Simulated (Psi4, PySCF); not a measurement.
# The cost of calculations on C3H9OP

C3H9OP (SMILES CP(C)(C)=O) has 14 atoms, and is taken here as neutral and with spin multiplicity 3, which need not be its ground state. A run at the B3LYP/cc-pVDZ level (119 basis functions) needed 3.8 min in PySCF, on 1 thread of an Arm Neoverse V1.

Neighbour distances: P–O 1.47 Å, C–P 1.83 Å, C–H 1.09 Å. Single points, run with PySCF 2.14.0. Settings: unrestricted. Hardware for each run: 1 thread of an Arm Neoverse V1.

| Method | Basis | Energy (hartree) | Dipole (D) | Wall time |
| --- | --- | --- | --- | --- |
| HF | 3-21G (67 functions) | −531.34090 | 2.08 | 1.8 s |
| B3LYP | cc-pVDZ (119 functions) | −536.09107 | 0.35 | 3.8 min |
| BHLYP | cc-pVDZ (119 functions) | −535.94406 | 0.39 | 3.0 min |
| PBE0 | cc-pVDZ (119 functions) | −535.71632 | 0.31 | 3.5 min |

No ratio to HF/3-21G is drawn for B3LYP/cc-pVDZ, BHLYP/cc-pVDZ or PBE0/cc-pVDZ, since the runs differ in settings.

Another geometry was used too. Neighbour distances: P–O 1.48 Å, C–P 1.81 Å, C–H 1.09 Å. Single point with forces, computed with Psi4 1.11. Settings: cc-pVDZ (119 functions); unrestricted; SVWN5 on 1 thread of an Intel Xeon 6975P-C (Granite Rapids). Result: energy −533.13732 hartree, dipole 2.10 D.

The B3LYP/cc-pVDZ run was launched with `OMP_NUM_THREADS=1 python input.py`.

Times are wall-clock times, each measured once on a shared host, where other jobs can slow it. Results belong to these settings; their convergence is not shown here.
